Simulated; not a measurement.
# How long does CCSD(T) take for BSiH3O?

BSiH3O (SMILES OB=[SiH2]) has 6 atoms, and is taken here as neutral and with spin multiplicity 1. A run at the CCSD(T)/def2-TZVPP level (146 basis functions) needed 8.5 s, on 2 threads of an AMD EPYC 7B13 (Zen 3). Every run below took under ten seconds.

Neighbour distances: B–Si 1.91 Å, B–O 1.30 Å, Si–H 1.50 Å, O–H 0.96 Å. Single points, run with an electronic-structure code. Settings: def2-TZVPP (146 functions). Each one ran with 2 threads of an AMD EPYC 7B13 (Zen 3).

| Method | Energy (hartree) | Correlation energy (hartree) | HOMO–LUMO gap (eV) | Wall time | Notes |
| --- | --- | --- | --- | --- | --- |
| PBE-D4 | −391.11344 | – | – | 0.90 s |  |
| r²SCAN-D4 | −391.29838 | – | – | 1.6 s |  |
| B3LYP-D4 | −391.41437 | – | – | 1.1 s |  |
| PBE0-D4 | −391.14093 | – | 4.63 | 1.1 s |  |
| ωB97M-V | −391.31825 | – | – | 3.4 s |  |
| CCSD(T) | −390.73185 | −0.50056 | – | 8.5 s | 7 frozen orbitals |

At the same numerical settings on the same kind of machine, ωB97M-V took about 2.0 times as long as r²SCAN-D4, and CCSD(T) about 5.2 times.

The CCSD(T) run was launched with `dft run in.yaml --threads 2 --pin off --events-out ev --progress --plain --max-ram 4352MiB`.

Each time is the wall time of a single run on a host shared with other jobs, which makes it rough. The times of the program are those of a development build of December 2026. Unless noted, its times include a search for a lower state from other starts. Results belong to these settings; their convergence is not shown here.
